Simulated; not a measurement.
# Timings for BSbH2: HF and r²SCAN

BSbH2 (SMILES [BH]=[SbH]) has 4 atoms, and is taken here as neutral and with spin multiplicity 1. A run at the r²SCAN-D4/def2-SVP level (50 basis functions) took 1.4 s, on 1 thread of an Arm Neoverse V1.

Neighbour distances: B–Sb 1.98 Å, Sb–H 1.68 Å, B–H 1.15 Å. Single points, run with an electronic-structure code. Hardware for each run: 1 thread of an Arm Neoverse V1.
- r²SCAN-D4 (def2-SVP, 50 functions; no search from other starts; core potential): 1.4 s; energy −266.25929 hartree, HOMO–LUMO gap 2.26 eV
- HF (STO-3G, 34 functions): 0.30 s; energy −6276.78761 hartree

No cost ratio is given, since the runs differ in settings.

The r²SCAN-D4/def2-SVP run was launched with `dft run input.yaml --threads 1 --pin off --max-ram 2610MiB --events-out events.jsonl --progress --plain --runs-dir runs`.

Times are wall-clock times, each measured once on a host shared with other jobs, which makes it rough. The program was a development build of December 2026, and later builds may differ in speed. Unless noted, its times include a search for a lower state from other starts. The results hold for the settings shown, and need not be converged.
